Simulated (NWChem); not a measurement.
# Timings for C2H4OSi: HF, PBE0 and more

C2H4OSi (SMILES O=C[C][SiH3]) has 8 atoms, and is taken here as neutral and with spin multiplicity 3, which need not be its ground state. A run at the PBE0/def2-SVP level (80 basis functions) needed 1.7 min in NWChem, on 1 thread of an Intel Xeon Platinum 8259CL (Cascade Lake). Every run below took under five minutes.

Neighbour distances include: Si–C 1.84 Å, C–O 1.23 Å, C–C 1.39 Å, Si–H 1.46 to 1.47 Å. Single points with forces, computed with NWChem 7.3.0. Settings: unrestricted. Each one ran with 1 thread of an Intel Xeon Platinum 8259CL (Cascade Lake).

| Method | Basis | Energy (hartree) | Dipole (D) | Wall time |
| --- | --- | --- | --- | --- |
| HF | def2-SVP (80 functions) | −441.55867 | 1.78 | 32 s |
| PBE0 | def2-SVP (80 functions) | −442.68701 | 1.88 | 1.7 min |
| TPSSh | 6-31G (48 functions) | −443.12372 | 2.08 | 86 s |

No ratio to HF/def2-SVP is drawn for PBE0/def2-SVP or TPSSh/6-31G, since the runs differ in settings. ⟨S²⟩ of the unrestricted determinant reaches 2.20, against 2.00 for a pure spin state.

The PBE0/def2-SVP run was launched with `python run.py`.

Times are wall-clock times, each measured once on a host shared with other jobs, which makes it rough. The results hold for the settings shown, and need not be converged.
